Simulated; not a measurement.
# C6H15FO3Zr: results and run times by method

C6H15FO3Zr (SMILES CC[O][Zr]([F])([O]CC)[O]CC) has 26 atoms, and is taken here as neutral and with spin multiplicity 1. A run at the CCSD(T)/def2-TZVPP level (576 basis functions) needed 75 s, on one NVIDIA H100 GPU and 11 threads of an AMD EPYC 7R13 (Zen 3). Every run below took under five minutes.

Neighbour distances include: Zr–F 1.93 Å, Zr–O 1.92 Å, C–O 1.39 Å, C–C 1.51 Å. Single points, run with an electronic-structure code. Settings: core potential. Hardware for each run: one NVIDIA H100 GPU and 11 threads of an AMD EPYC 7R13 (Zen 3).

| Method | Basis | Energy (hartree) | Correlation energy (hartree) | HOMO–LUMO gap (eV) | Dipole (D) | Wall time | Notes |
| --- | --- | --- | --- | --- | --- | --- | --- |
| LDA | def2-TZVPP (576 functions) | −606.16004 | – | 5.61 | – | 2.4 s |  |
| revPBE-D4 | def2-TZVPP (576 functions) | −610.66617 | – | 5.72 | – | 2.3 s |  |
| B97M-V | def2-TZVPP (576 functions) | −610.66992 | – | 6.12 | – | 3.4 s |  |
| r²SCAN-D4 | def2-TZVPP (576 functions) | −610.48835 | – | 6.49 | 3.45 | 3.1 s | also forces |
| HSE06-D4 | def2-TZVPP (576 functions) | −610.09614 | – | 7.11 | – | 2.5 s |  |
| PBE0-D4 | def2-TZVPP (576 functions) | −610.12755 | – | 7.86 | – | 2.3 s |  |
| ωB97X-V | def2-TZVPP (576 functions) | −610.55175 | – | 11.78 | – | 3.7 s |  |
| B2PLYP | def2-TZVPP (576 functions) | −610.25112 | – | – | – | 4.2 s | 10 frozen orbitals |
| MP2 | def2-QZVPP (1101 functions) | −609.60924 | −2.55861 | – | – | 7.5 s | 10 frozen orbitals |
| RPA@PBE | def2-TZVPP (576 functions) | −610.60693 | −3.73693 | – | – | 4.4 s | 10 frozen orbitals |
| CCSD(T) | def2-TZVPP (576 functions) | −609.53773 | −2.51799 | – | – | 75 s | 10 frozen orbitals |

No ratio to LDA/def2-TZVPP is drawn for the higher levels, because of different settings or a GPU on a shared host.

The CCSD(T)/def2-TZVPP run was launched with `dft run in.yaml --threads 11 --pin off --events-out ev --progress --plain --max-ram 174080MiB --backend cuda --devices 0, --max-vram 75GiB`.

Each time is the wall time of a single run on a host shared with other jobs, which makes it rough. The program was a development build of December 2026, and later builds may differ in speed. Unless noted, its times include a search for a lower state from other starts. Results belong to these settings; their convergence is not shown here.
